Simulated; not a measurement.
Timings for CH8BSSi: r²SCAN, CCSD(T) and more

CH8BSSi (SMILES B[SH+][SiH2]C) has 12 atoms, and is taken here with a charge of +1 and with spin multiplicity 1. A run at the CCSD(T)/def2-SVP level (104 basis functions) took 6.6 s, on 2 threads of an Intel Xeon Platinum 8175M (Skylake). Every run below took under ten seconds.

Neighbour distances include: Si–S 2.31 Å, B–S 1.84 Å, Si–C 1.84 Å, S–H 1.36 Å. Single points, computed with an electronic-structure code. Each one ran with 2 threads of an Intel Xeon Platinum 8175M (Skylake).

Method   Basis                       Energy (hartree)  Correlation energy (hartree)  Wall time  Notes
MP2      def2-TZVPP (258 functions)  −754.06967        −0.57350                      6.6 s      12 frozen orbitals
CCSD(T)  def2-SVP (104 functions)    −753.71845        −0.53845                      6.6 s      12 frozen orbitals

No ratio is drawn from the two times, since the runs differ in settings.

Another geometry was used too. Neighbour distances include: Si–S 2.43 Å, B–S 1.78 Å, Si–C 1.88 Å, S–H 1.33 Å. Single point, computed with an electronic-structure code. Settings: def2-SVP (104 functions); no search from other starts. r²SCAN-D4 took 1.8 s on 2 threads of an Intel Xeon Platinum 8175M (Skylake). Result: energy −754.81990 hartree.

The CCSD(T)/def2-SVP run was launched with:
    dft run input.yaml --threads 2 --pin off --max-ram 4350MiB --events-out events.jsonl --progress --plain --runs-dir runs

Each time is the wall time of a single run on a host shared with other jobs, which makes it rough. The times of the program are those of a development build of December 2026. Unless noted, its times include a search for a lower state from other starts. The results hold for the settings shown, and need not be converged.
